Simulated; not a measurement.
CH4FGaSi at 11 levels of theory: results, times and hardware

CH4FGaSi has 8 atoms, and is taken here as neutral and with spin multiplicity 1. A run at the CCSD(T)/def2-TZVPP level (208 basis functions) needed 2.6 min, on 2 threads of an Arm Neoverse V1. Every run below took under five minutes.

Neighbour distances include: Ga–C 2.07 Å, Si–F 1.62 Å, Si–C 1.83 Å, Si–H 1.49 Å. Single points, computed with an electronic-structure code. Hardware for each run: 2 threads of an Arm Neoverse V1.

Method     Basis                       Energy (hartree)  Correlation energy (hartree)  HOMO–LUMO gap (eV)  Dipole (D)  Wall time  Notes
LDA        def2-TZVPP (208 functions)  −2349.61758       –                             2.74                –           1.9 s
BLYP-D4    def2-TZVPP (208 functions)  −2354.88719       –                             2.70                –           3.2 s
B97M-V     def2-TZVPP (208 functions)  −2354.34946       –                             3.02                –           15 s
r²SCAN-D4  def2-TZVPP (208 functions)  −2354.72439       –                             3.16                1.98        8.5 s      also forces
HSE06-D4   def2-TZVPP (208 functions)  −2354.29854       –                             3.72                –           5.5 s
LC-ωPBE    def2-TZVPP (208 functions)  −2354.39753       –                             8.90                –           4.1 s
PBE0-D4    def2-TZVPP (208 functions)  −2354.31255       –                             4.47                –           5.5 s
B2PLYP     def2-TZVPP (208 functions)  −2354.25587       –                             –                   –           9.0 s      16 frozen orbitals
MP2        def2-QZVPP (393 functions)  −2353.05000       −1.04193                      –                   –           34 s       16 frozen orbitals
RPA@PBE    def2-TZVPP (208 functions)  −2353.09718       −1.20889                      –                   –           8.5 s      16 frozen orbitals
CCSD(T)    def2-TZVPP (208 functions)  −2352.75559       −0.80325                      –                   –           2.6 min    16 frozen orbitals

On like hardware and at like settings, B2PLYP/def2-TZVPP took about 4.9 times as long as LDA/def2-TZVPP, RPA@PBE/def2-TZVPP about 4.6 times and CCSD(T)/def2-TZVPP about 83 times. No ratio to LDA/def2-TZVPP is drawn for r²SCAN-D4/def2-TZVPP or MP2/def2-QZVPP, since the runs differ in settings.

The CCSD(T)/def2-TZVPP run was launched with:
    dft run in.yaml --threads 2 --pin off --events-out ev --progress --plain --max-ram 4352MiB

Each time is the wall time of a single run on a host shared with other jobs, which makes it rough. The program was a development build of December 2026, and later builds may differ in speed. Unless noted, its times include a search for a lower state from other starts. The results hold for the settings shown, and need not be converged.
